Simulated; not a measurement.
What PBE and CCSD(T) cost for C2H5FGeO

C2H5FGeO (SMILES O[C]1(F)[CH2][GeH2]1) has 10 atoms, and is taken here as neutral and with spin multiplicity 1. A run at the CCSD(T)/def2-TZVPP level (242 basis functions) took 4.1 min, on 4 threads of an Arm Neoverse V1. Every run below took under five minutes.

Neighbour distances include: Ge–C 1.97 Å, C–F 1.37 Å, C–O 1.36 Å, C–C 1.50 Å. Single points, run with an electronic-structure code. Each one ran with 4 threads of an Arm Neoverse V1.

Method     Basis                       Energy (hartree)  Correlation energy (hartree)  HOMO–LUMO gap (eV)  Dipole (D)  Wall time  Notes
PBE-D4     def2-TZVPP (242 functions)  −2330.75697       –                             4.66                1.44        2.7 s      also forces
r²SCAN-D4  def2-TZVPP (242 functions)  −2331.20942       –                             5.10                1.49        4.9 s      also forces
PBE0-D4    def2-TZVPP (242 functions)  −2330.81509       –                             6.60                –           3.4 s
ωB97M-V    def2-TZVPP (242 functions)  −2331.13691       –                             10.51               1.78        13 s       also forces
ωB97X-V    def2-TZVPP (242 functions)  −2331.06719       –                             10.81               –           8.5 s
B2PLYP     def2-TZVPP (242 functions)  −2330.79429       –                             –                   –           6.5 s      13 frozen orbitals
MP2        def2-QZVPP (467 functions)  −2329.81217       −1.41122                      –                   –           29 s       13 frozen orbitals
CCSD(T)    def2-TZVPP (242 functions)  −2329.49196       −1.14435                      –                   –           4.1 min    13 frozen orbitals

At the same numerical settings on the same kind of machine, r²SCAN-D4/def2-TZVPP took about 1.8 times as long as PBE-D4/def2-TZVPP, and ωB97M-V/def2-TZVPP about 4.6 times. No ratio to PBE-D4/def2-TZVPP is drawn for the other higher levels, since the runs differ in settings.

The CCSD(T)/def2-TZVPP run was launched with:
    dft run in.yaml --threads 4 --pin off --events-out ev --progress --plain --max-ram 10444MiB

Each time is the wall time of a single run on a host shared with other jobs, which makes it rough. The times of the program are those of a development build of December 2026. Unless noted, its times include a search for a lower state from other starts. Results belong to these settings; their convergence is not shown here.
